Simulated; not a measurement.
# The cost of calculations on CH2ClSi2

CH2ClSi2 (SMILES [SiH2]C#[Si]Cl) has 6 atoms, and is taken here as neutral and with spin multiplicity 2. A run at the r²SCAN-D4/def2-SVP level (78 basis functions) finished in 5.7 s, on 1 thread of an Arm Neoverse V1. Every run below took under ten seconds.

Neighbour distances: Si–Cl 2.07 Å, Si–C 1.76 to 1.77 Å, Si–H 1.47 Å. Single points, computed with an electronic-structure code. Settings: unrestricted. Hardware for each run: 1 thread of an Arm Neoverse V1.

| Method | Basis | Energy (hartree) | Wall time | Notes |
| --- | --- | --- | --- | --- |
| r²SCAN-D4 | def2-SVP (78 functions) | −1077.93089 | 5.7 s | no search from other starts |
| HF | STO-3G (34 functions) | −1064.22963 | 1.2 s |  |

No ratio is drawn from the two times, since the runs differ in settings. ⟨S²⟩ of the unrestricted determinant reaches 1.48, against 0.75 for a pure spin state.

The r²SCAN-D4/def2-SVP run was launched with `dft run input.yaml --threads 1 --pin off --max-ram 2610MiB --events-out events.jsonl --progress --plain --runs-dir runs`.

Times are wall-clock times, each measured once on a host shared with other jobs, which makes it rough. The program was a development build of December 2026, and later builds may differ in speed. Unless noted, its times include a search for a lower state from other starts. The results hold for the settings shown, and need not be converged.
